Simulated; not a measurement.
# What HF and r²SCAN cost for C5H8Se

C5H8Se (SMILES CC1=C[Se]C1C) has 14 atoms, and is taken here as neutral and with spin multiplicity 1. A run at the r²SCAN-D4/def2-SVP level (142 basis functions) took 2.0 s, on 4 threads of an Arm Neoverse V2. Every run below took under ten seconds.

Neighbour distances: C–Se 1.92 to 2.03 Å, C–C 1.33 to 1.51 Å, C–H 1.07 to 1.09 Å. Single points, run with an electronic-structure code. Each run used 4 threads of an Arm Neoverse V2.

| Method | Basis | Energy (hartree) | Wall time | Notes |
| --- | --- | --- | --- | --- |
| r²SCAN-D4 | def2-SVP (142 functions) | −2596.29786 | 2.0 s | no search from other starts |
| HF | STO-3G (51 functions) | −2565.20173 | 0.22 s |  |

No cost ratio is given, since the runs differ in settings.

The r²SCAN-D4/def2-SVP run was launched with `dft run input.yaml --threads 4 --pin off --max-ram 7830MiB --events-out events.jsonl --progress --plain --runs-dir runs`.

Each time is the wall time of a single run on a host shared with other jobs, which makes it rough. The times of the program are those of a development build of December 2026. Unless noted, its times include a search for a lower state from other starts. Results belong to these settings; their convergence is not shown here.
